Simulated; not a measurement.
# CH4B2BrN at 2 levels of theory: results, times and hardware

CH4B2BrN (SMILES BBC(=N)Br) has 9 atoms, and is taken here as neutral and with spin multiplicity 3, which need not be its ground state. A run at the LC-ωPBE/def2-mTZVP level (124 basis functions) needed 3.6 s, on 4 threads of an Intel Xeon 6975P-C (Granite Rapids).

Neighbour distances include: C–Br 1.98 Å, C–N 1.24 Å, B–C 1.58 Å, B–B 1.65 Å. Single points, computed with an electronic-structure code. Settings: def2-mTZVP (124 functions). Each run used 4 threads of an Intel Xeon 6975P-C (Granite Rapids).

| Method | Energy (hartree) | Dipole (D) | Wall time | Notes |
| --- | --- | --- | --- | --- |
| LC-ωPBE | −2718.48851 | 2.35 | 3.6 s | unrestricted; also forces |
| ωB97 | −2719.06892 | – | 8.0 s | restricted open-shell |

No ratio is drawn from the two times, since the runs differ in settings.

The LC-ωPBE run was launched with `dft run in.yaml --threads 4 --pin off --events-out ev --progress --plain --max-ram 10444MiB`.

Times are wall-clock times, each measured once on a host shared with other jobs, which makes it rough. The program was a development build of December 2026, and later builds may differ in speed. Unless noted, its times include a search for a lower state from other starts. The results hold for the settings shown, and need not be converged.
